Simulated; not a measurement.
# The cost of calculations on HfB7

HfB7 has 8 atoms, and is taken here with a charge of −1 and with spin multiplicity 1. A run at the CCSD(T)/def2-SVPD level (175 basis functions) took 61 s, on 4 threads of an Intel Xeon Platinum 8259CL (Cascade Lake), building on an earlier run. Every run below took under five minutes.

Neighbour distances: Hf–B 2.16 to 2.61 Å, B–B 1.55 to 1.83 Å. Single points, computed with an electronic-structure code. Settings: no search from other starts; core potential; started from an earlier run. Each one ran with 4 threads of an Intel Xeon Platinum 8259CL (Cascade Lake).

| Method | Basis | Energy (hartree) | Correlation energy (hartree) | HOMO–LUMO gap (eV) | Wall time | Notes |
| --- | --- | --- | --- | --- | --- | --- |
| PBE-D4 | def2-TZVPD (302 functions) | −221.61219 | – | 0.39 | 6.5 s | also forces |
| revPBE-D4 | def2-TZVPD (302 functions) | −221.89603 | – | 0.43 | 6.5 s |  |
| B97M-V | def2-TZVPD (302 functions) | −221.94619 | – | 0.37 | 15 s |  |
| r²SCAN-D4 | def2-TZVPD (302 functions) | −221.74803 | – | 0.58 | 7.0 s |  |
| CAM-B3LYP-D4 | def2-TZVPD (302 functions) | −221.60737 | – | 3.20 | 20 s |  |
| PBE0-D4 | def2-TZVPD (302 functions) | −221.58195 | – | 1.59 | 11 s |  |
| MP2 | def2-TZVPD (302 functions) | −221.02032 | −1.02842 | – | 48 s | 7 frozen orbitals |
| CCSD(T) | def2-SVPD (175 functions) | −220.75896 | −0.95971 | – | 61 s | 7 frozen orbitals |

No ratio to PBE-D4/def2-TZVPD is drawn for the higher levels, since the runs differ in settings. The T1 diagnostic reaches 0.088, so coupled cluster is less dependable here than usual.

The CCSD(T)/def2-SVPD run was launched with `dft run in.yaml --threads 4 --pin off --events-out ev --progress --plain --max-ram 4787MiB`.

Times are wall-clock times, each measured once on a host shared with other jobs, which makes it rough. The times of the program are those of a development build of December 2026. Results belong to these settings; their convergence is not shown here.
